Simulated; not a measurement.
Timings for AlH12SO5: PBE, CCSD(T) and more

AlH12SO5 has 19 atoms, and is taken here with a charge of +3 and with spin multiplicity 1. A run at the CCSD(T)/def2-SVP level (166 basis functions) took 1.9 min, on 4 threads of an Intel Xeon at 2.5 GHz, building on an earlier run.

Neighbour distances: Al–S 2.48 Å, Al–O 1.95 Å, S–H 1.37 Å, O–H 0.99 Å. Single points, computed with an electronic-structure code. Settings: no search from other starts. Each run used 4 threads of an Intel Xeon at 2.5 GHz.

Method     Basis                      Energy (hartree)  Correlation energy (hartree)  HOMO–LUMO gap (eV)  Wall time  Notes
BLYP-D4    def2-TZVP (301 functions)  −1023.15808       –                             5.95                14 s       started from an earlier run
PBE-D4     def2-TZVP (301 functions)  −1022.50436       –                             6.14                12 s       started from an earlier run
r²SCAN-D4  def2-TZVP (301 functions)  −1022.98659       –                             7.06                17 s       started from an earlier run
HF         6-31G (95 functions)       −1019.66985       –                             14.93               3.6 s
B3LYP-D4   6-31G (95 functions)       −1022.89310       –                             7.66                8.5 s
HSE06-D4   def2-TZVP (301 functions)  −1022.53769       –                             7.63                19 s       started from an earlier run
PBE0-D4    def2-TZVP (301 functions)  −1022.56928       –                             8.41                18 s       started from an earlier run
MP2        def2-TZVP (301 functions)  −1021.55512       −1.48427                      –                   32 s       15 frozen orbitals; started from an earlier run
RPA@PBE    def2-TZVP (301 functions)  −1022.31831       −2.32582                      –                   38 s       15 frozen orbitals; started from an earlier run
CCSD(T)    def2-SVP (166 functions)   −1020.67052       −1.27475                      –                   1.9 min    15 frozen orbitals; started from an earlier run

No ratio to PBE-D4/def2-TZVP is drawn for the higher levels, because of different settings or a start from an earlier run.

The CCSD(T)/def2-SVP run was launched with:
    dft run in.yaml --threads 4 --pin off --events-out ev --progress --plain --max-ram 4787MiB

Each time is the wall time of a single run on a host shared with other jobs, which makes it rough. The program was a development build of December 2026, and later builds may differ in speed. The results hold for the settings shown, and need not be converged.
